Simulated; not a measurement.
# ZnH3S: results and run times by method

ZnH3S has 5 atoms, and is taken here with a charge of +1 and with spin multiplicity 1. A run at the CCSD(T)/def2-TZVPP level (148 basis functions) needed 18 s, on 2 threads of an Arm Neoverse V1. Every run below took under a minute.

Neighbour distances: Zn–S 2.12 Å, S–H 1.35 Å. No bond of normal length joins ZnHS, H and H, which come within 0.78 Å. Single points, computed with an electronic-structure code. Settings: def2-TZVPP (148 functions). Each one ran with 2 threads of an Arm Neoverse V1.
- PBE-D4: 1.3 s; energy −2178.65569 hartree
- r²SCAN-D4: 3.6 s; energy −2179.05301 hartree
- B3LYP-D4: 2.5 s; energy −2179.17310 hartree
- PBE0-D4: 2.2 s; energy −2178.70756 hartree, HOMO–LUMO gap 4.54 eV
- ωB97M-V: 8.0 s; energy −2178.96488 hartree
- CCSD(T) (14 frozen orbitals): 18 s; energy −2177.49964 hartree, correlation energy −0.68898 hartree

On like hardware and at like settings, r²SCAN-D4 took about 2.8 times as long as PBE-D4, ωB97M-V about 6.2 times and CCSD(T) about 14 times.

The CCSD(T) run was launched with `dft run in.yaml --threads 2 --pin off --events-out ev --progress --plain --max-ram 4352MiB`.

Each time is the wall time of a single run on a shared host, where other jobs can slow it. The times of the program are those of a development build of December 2026. Unless noted, its times include a search for a lower state from other starts. The results hold for the settings shown, and need not be converged.
